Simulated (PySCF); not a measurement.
# C6H11FO: results and run times by method

C6H11FO (SMILES O=CCCCCCF) has 19 atoms, and is taken here as neutral and with spin multiplicity 1. An NMR calculation at the WP04/pcSseg-1 level (191 basis functions) finished in 29 s in PySCF, on 1 thread of an Arm Neoverse V1.

Neighbour distances: C–F 1.38 Å, C–O 1.20 Å, C–C 1.50 to 1.53 Å, C–H 1.09 to 1.11 Å. NMR calculations, run with PySCF 2.14.0 (with in-house routines). Settings: density fitting. Each run used 1 thread of an Arm Neoverse V1.

| Method | Basis | Mean C shielding (ppm) | Mean H shielding (ppm) | HOMO–LUMO gap (eV) | Wall time | Notes |
| --- | --- | --- | --- | --- | --- | --- |
| revPBE | 6-31G* (134 functions) | 124.8 | 29.28 | 4.12 | 24 s |  |
| WP04 | pcSseg-1 (191 functions) | 99.9 | 28.90 | 5.80 | 29 s | continuum solvent, acetonitrile; also field gradients |

No cost ratio is given, since the runs differ in settings.

Each time is the wall time of a single run on a shared host, where other jobs can slow it. The results hold for the settings shown, and need not be converged.
